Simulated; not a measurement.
# How long does RPA@PBE take for C24H8O6?

C24H8O6 (SMILES O=C1OC(=O)c2ccc3c4ccc5c6c(ccc(c7ccc1c2c73)c64)C(=O)OC5=O) has 38 atoms, and is taken here as neutral and with spin multiplicity 1. A run at the RPA@PBE/def2-SVP level (460 basis functions) needed 11 s, on one NVIDIA H100 GPU and 2 threads of an AMD EPYC 7R13 (Zen 3), building on an earlier run. Every run below took under a minute.

Neighbour distances: C–O 1.21 to 1.39 Å, C–C 1.40 to 1.48 Å, C–H 1.10 Å. Single points, run with an electronic-structure code. Settings: no search from other starts. Each run used one NVIDIA H100 GPU and 2 threads of an AMD EPYC 7R13 (Zen 3).

| Method | Basis | Energy (hartree) | Correlation energy (hartree) | HOMO–LUMO gap (eV) | Wall time | Notes |
| --- | --- | --- | --- | --- | --- | --- |
| PBE-D4 | def2-TZVP (978 functions) | −1369.84508 | – | 1.47 | 8.5 s | density fitting; started from an earlier run |
| r²SCAN-D4 | def2-TZVP (978 functions) | −1370.66640 | – | 1.59 | 16 s | density fitting; started from an earlier run; also forces |
| HF | 6-31G (286 functions) | −1362.20583 | – | 6.83 | 4.9 s |  |
| B3LYP-D4 | def2-TZVP (978 functions) | −1371.43829 | – | 2.43 | 12 s | density fitting; started from an earlier run |
| PBE0-D4 | def2-TZVP (978 functions) | −1369.85652 | – | 2.69 | 8.5 s | density fitting; started from an earlier run |
| r²SCANh-D4 | def2-TZVP (978 functions) | −1370.58139 | – | 2.05 | 12 s | density fitting; started from an earlier run |
| MP2 | def2-SVP (460 functions) | −1365.85942 | −4.11781 | – | 10 s | 30 frozen orbitals; started from an earlier run |
| RPA@PBE | def2-SVP (460 functions) | −1367.62516 | −6.13951 | – | 11 s | 30 frozen orbitals; started from an earlier run |

No ratio to PBE-D4/def2-TZVP is drawn for the higher levels, because of different settings or a start from an earlier run.

The RPA@PBE/def2-SVP run was launched with `dft run in.yaml --threads 2 --pin off --events-out ev --progress --plain --max-ram 32768MiB --backend cuda --devices 0, --max-vram 18GiB`.

Each time is the wall time of a single run on a shared host, where other jobs can slow it. Other jobs may have used the GPU too. The times of the program are those of a development build of December 2026. The results hold for the settings shown, and need not be converged.
